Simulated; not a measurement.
# What LDA and r²SCAN cost for AcC2

The system is a crystal of composition AcC2. A run at the r²SCAN level (3 atoms, 12×12×12 k mesh) took 12 s, on 2 threads of an Intel Xeon 6975P-C (Granite Rapids). Every run below took under a minute.

Cell: 3 atoms, space group I4/mmm, edges of 4.464 Å, angles of 125.4°, 125.4° and 80.9°, 18.99 Å³ per atom. Single points with forces, stress and populations, run with an electronic-structure code. Settings: plane waves to 600 eV with PAW; a 12×12×12 k mesh; no spin polarisation. Each run used 2 threads of an Intel Xeon 6975P-C (Granite Rapids).

| Method | Gap (eV) | Pressure (GPa) | Largest force (eV/Å) | Wall time | Notes |
| --- | --- | --- | --- | --- | --- |
| LDA | none | −5.3 | 0.484 | 7.5 s |  |
| PBEsol | none | −2.9 | 0.008 | 7.2 s |  |
| r²SCAN | none | −0.3 | 0.458 | 12 s | also fields on a grid |

No ratio to LDA is drawn for r²SCAN, since the runs differ in settings.

The r²SCAN run was launched with `dft run input.yaml --threads 2 --pin off --max-ram 3072MiB --backend cpu --events-out ev --progress --plain --runs-dir out`.

Times are wall-clock times, each measured once on a host shared with other jobs, which makes it rough. The program was a development build of December 2026, and later builds may differ in speed. The results hold for the settings shown, and need not be converged.
